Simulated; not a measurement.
# What PBE and PBE0 cost for C12H22O3Zr

C12H22O3Zr has 38 atoms, and is taken here with a charge of −1 and with spin multiplicity 2. A run at the PBE0-D4/def2-TZVP level (637 basis functions) finished in 25 s, on one NVIDIA H100 GPU and 2 threads of an AMD EPYC 7R13 (Zen 3).

Neighbour distances include: Zr–O 1.95 Å, Zr–C 2.54 to 2.56 Å, C–O 1.39 Å, C–C 1.42 to 1.52 Å. Single points, computed with an electronic-structure code. Settings: def2-TZVP (637 functions); unrestricted; no search from other starts; density fitting; core potential. Each one ran with one NVIDIA H100 GPU and 2 threads of an AMD EPYC 7R13 (Zen 3).

| Method | Energy (hartree) | Wall time | Notes |
| --- | --- | --- | --- |
| PBE-D4 | −742.85617 | 22 s | started from an earlier run |
| LC-ωPBE | −743.24039 | 22 s | started from an earlier run |
| PBE0-D4 | −742.88366 | 25 s |  |

No ratio to PBE-D4 is drawn for LC-ωPBE or PBE0-D4, because of different settings or a start from an earlier run. The highest filled level lies above zero in at least one run, where the extra charge is then held only by the finite basis. A busy host probably lengthened the run of PBE-D4.

The PBE0-D4 run was launched with `dft run in.yaml --threads 2 --pin off --events-out ev --progress --plain --max-ram 32768MiB --backend cuda --devices 0, --max-vram 18GiB`.

Times are wall-clock times, each measured once on a shared host, where other jobs can slow it. Other jobs may have used the GPU too. The program was a development build of December 2026, and later builds may differ in speed. The results hold for the settings shown, and need not be converged.
